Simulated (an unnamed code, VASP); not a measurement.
# How long does r²SCAN take for IrPt6Ge?

The system is a crystal of composition IrPt6Ge. A run at the r²SCAN level (8 atoms, 6×6×8 k mesh) needed 11 min in VASP, with 1 MPI rank on an AMD EPYC (Zen 5).

Starting cell: 8 atoms, space group P-6m2, edges of 6.030, 6.030 and 4.418 Å, angles of 90°, 90° and 120°, 17.39 Å³ per atom. Relaxation of cell and atoms, computed with the unnamed code. Settings: plane waves to 420 eV with PAW; a 3×3×4 k mesh; no spin polarisation; PBE. Result: relaxed volume 15.53 Å³/atom, no gap.

Another cell: 8 atoms, space group P-6m2, edges of 5.539, 5.539 and 4.688 Å, angles of 90°, 90° and 120°, 15.57 Å³ per atom. Single point with forces and stress, run with VASP 6.6.1. Settings: plane waves to 550 eV with PAW (Ge_d, Ir, Pt); a 6×6×8 k mesh; no spin polarisation. r²SCAN took 11 min with 1 MPI rank on an AMD EPYC (Zen 5). Result: no gap, pressure −5.2 GPa, largest force 0.041 eV/Å.

The time of r²SCAN includes a first step with PBE, which took 3.0 min.

Each step of the r²SCAN run was launched with `mpirun -np 1 vasp_std > vasp.out`.

Each time is the wall time of a single run on a host shared with other jobs, which makes it rough. The unnamed code was a development build of December 2026. Results belong to these settings; their convergence is not shown here.
